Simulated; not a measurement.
# C2H3Si2 at 2 levels of theory: results, times and hardware

C2H3Si2 (SMILES [C-]#C[SiH]=[SiH2]) has 7 atoms, and is taken here with a charge of −1 and with spin multiplicity 1. A run at the r²SCAN-D4/def2-SVPD level (112 basis functions) finished in 3.6 s, on 2 threads of an Intel Xeon at 2.5 GHz (Skylake/Cascade Lake).

Neighbour distances: Si–Si 2.21 Å, Si–C 1.81 Å, C–C 1.25 Å, Si–H 1.49 to 1.52 Å. Single points, run with an electronic-structure code. Hardware for each run: 2 threads of an Intel Xeon at 2.5 GHz (Skylake/Cascade Lake).

| Method | Basis | Energy (hartree) | HOMO–LUMO gap (eV) | Wall time | Notes |
| --- | --- | --- | --- | --- | --- |
| r²SCAN-D4 | def2-SVPD (112 functions) | −656.56023 | 2.31 | 3.6 s | no search from other starts |
| HF | STO-3G (31 functions) | −647.39636 | – | 0.50 s |  |

No cost ratio is given, since the runs differ in settings.

The r²SCAN-D4/def2-SVPD run was launched with `dft run input.yaml --threads 2 --pin off --max-ram 4350MiB --events-out events.jsonl --progress --plain --runs-dir runs`.

Times are wall-clock times, each measured once on a host shared with other jobs, which makes it rough. The program was a development build of December 2026, and later builds may differ in speed. Unless noted, its times include a search for a lower state from other starts. Results belong to these settings; their convergence is not shown here.
